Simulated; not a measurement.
# Si2NH4: results and run times by method

Si2NH4 has 7 atoms, and is taken here with a charge of −1 and with spin multiplicity 1. A run at the CCSD(T)/def2-TZVPPD level (201 basis functions) took 47 s, on 2 threads of an Arm Neoverse V2.

Neighbour distances: Si–Si 2.30 Å, Si–N 1.75 Å, Si–H 1.52 to 1.53 Å, N–H 1.01 Å. Single points, run with an electronic-structure code. Settings: def2-TZVPPD (201 functions). Each one ran with 2 threads of an Arm Neoverse V2.
- PBE-D4: 2.2 s; energy −635.83103 hartree
- r²SCAN-D4: 4.6 s; energy −636.10097 hartree
- B3LYP-D4: 3.4 s; energy −636.24440 hartree
- PBE0-D4: 3.4 s; energy −635.88202 hartree, HOMO–LUMO gap 3.35 eV
- ωB97M-V: 12 s; energy −636.11584 hartree
- CCSD(T) (11 frozen orbitals): 47 s; energy −635.18381 hartree, correlation energy −0.53036 hartree

With matching settings and hardware, r²SCAN-D4 took about 2.1 times as long as PBE-D4, ωB97M-V about 5.3 times and CCSD(T) about 22 times.

The CCSD(T) run was launched with `dft run in.yaml --threads 2 --pin off --events-out ev --progress --plain --max-ram 4352MiB`.

Times are wall-clock times, each measured once on a shared host, where other jobs can slow it. The program was a development build of December 2026, and later builds may differ in speed. Unless noted, its times include a search for a lower state from other starts. The results hold for the settings shown, and need not be converged.
